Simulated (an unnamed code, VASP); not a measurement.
# What PBE and HSE06 cost for GaBi

The system is a crystal of composition GaBi. A run at the HSE06 level (2 atoms, 6×6×6 k mesh) needed 94 s in the unnamed code, on 2 threads of an Arm Neoverse V1.

Cell: 2 atoms, space group F-43m, edges of 4.496 Å, angles of 60°, 32.12 Å³ per atom. Single points with forces and stress, run with the unnamed code. Settings: a 6×6×6 k mesh; no spin polarisation.

| Method | Basis | Gap (eV) | Pressure (GPa) | Wall time | Hardware | Notes |
| --- | --- | --- | --- | --- | --- | --- |
| PBE | PAW, 420 eV | none | 1.8 | 0.75 s | 4 threads, Arm Neoverse V1 |  |
| r²SCAN | PAW, 500 eV | none | 0.0 | 3.0 s | 2 threads, Arm Neoverse V1 |  |
| HSE06 | PAW, 420 eV | none | 0.0 | 94 s | 2 threads, Arm Neoverse V1 | also bands on a path and fields on a grid |
| PBE0 | PAW, 420 eV | none | −0.2 | 56 s | 2 threads, Arm Neoverse V1 |  |

No ratio to PBE is drawn for r²SCAN, HSE06 or PBE0, since the runs differ in hardware or settings.

The starting cell is the same as above. Relaxation of cell and atoms, computed with the unnamed code. Settings: plane waves to 420 eV with PAW; a 4×4×4 k mesh; no spin polarisation. HSE06 took 48 s on 2 threads of an Arm Neoverse V1. Result: relaxed volume 32.49 Å³/atom, no gap.

Another cell: 2 atoms, space group F-43m, edges of 4.478 Å, angles of 60°, 31.76 Å³ per atom. Single points with bands on a path, run with VASP 6.6.1. Settings: plane waves to 520 eV with PAW (Bi_d, Ga_d); no spin polarisation.

| Method | k mesh | Gap (eV) | Pressure (GPa) | Notes |
| --- | --- | --- | --- | --- |
| LDA | 10×10×10 | none | −1.3 |  |
| TB-mBJ | 10×10×10 | none | – |  |
| PBE0 | 6×6×6 | 0.36 | 0.3 | PRECFOCK = Fast |

Starting cell: 2 atoms, space group F-43m, edges of 4.566 Å, angles of 60°, 33.65 Å³ per atom. Relaxations of cell and atoms, computed with the unnamed code. Settings: a 6×6×6 k mesh; no spin polarisation. Each run used 2 threads of an Arm Neoverse V1.

| Method | Basis | Relaxed volume (Å³/atom) | Gap (eV) | Wall time | Notes |
| --- | --- | --- | --- | --- | --- |
| LDA | PAW, 420 eV | 30.79 | none | 6.1 s | also fields on a grid |
| r²SCAN | PAW, 500 eV | 32.12 | none | 15 s |  |

No ratio is drawn from the two times, since the runs differ in settings.

The HSE06 (single point) run was launched with `dft run input.yaml --threads 2 --pin off --max-ram 2211MiB --backend cpu --events-out ev --progress --plain --runs-dir out`.

Times are wall-clock times, each measured once on a shared host, where other jobs can slow it. The unnamed code was a development build of December 2026, and later builds may differ in speed. Gaps are read on the k mesh, which can miss the band edges. The results hold for the settings shown, and need not be converged.
